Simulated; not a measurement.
# Timings for CH3SSi2: PBE, CCSD(T) and more

CH3SSi2 (SMILES S=C1[SiH-][SiH2]1) has 7 atoms, and is taken here with a charge of −1 and with spin multiplicity 1. A run at the CCSD(T)/def2-TZVPPD level (235 basis functions) took 2.5 min, on 2 threads of an Arm Neoverse V1. Every run below took under five minutes.

Neighbour distances: Si–Si 2.28 Å, C–S 1.65 Å, Si–C 1.84 to 1.87 Å, Si–H 1.50 to 1.52 Å. Single points, run with an electronic-structure code. Settings: def2-TZVPPD (235 functions). Hardware for each run: 2 threads of an Arm Neoverse V1.

| Method | Energy (hartree) | Correlation energy (hartree) | HOMO–LUMO gap (eV) | Wall time | Notes |
| --- | --- | --- | --- | --- | --- |
| PBE-D4 | −1016.60900 | – | – | 5.5 s |  |
| r²SCAN-D4 | −1017.01183 | – | – | 13 s |  |
| B3LYP-D4 | −1017.18334 | – | – | 7.5 s |  |
| PBE0-D4 | −1016.68640 | – | 2.84 | 7.5 s |  |
| ωB97M-V | −1017.02229 | – | – | 24 s |  |
| CCSD(T) | −1015.65126 | −0.66595 | – | 2.5 min | 16 frozen orbitals |

With matching settings and hardware, r²SCAN-D4 took about 2.4 times as long as PBE-D4, ωB97M-V about 4.3 times and CCSD(T) about 27 times.

The CCSD(T) run was launched with `dft run in.yaml --threads 2 --pin off --events-out ev --progress --plain --max-ram 4352MiB`.

Each time is the wall time of a single run on a shared host, where other jobs can slow it. The times of the program are those of a development build of December 2026. Unless noted, its times include a search for a lower state from other starts. Results belong to these settings; their convergence is not shown here.
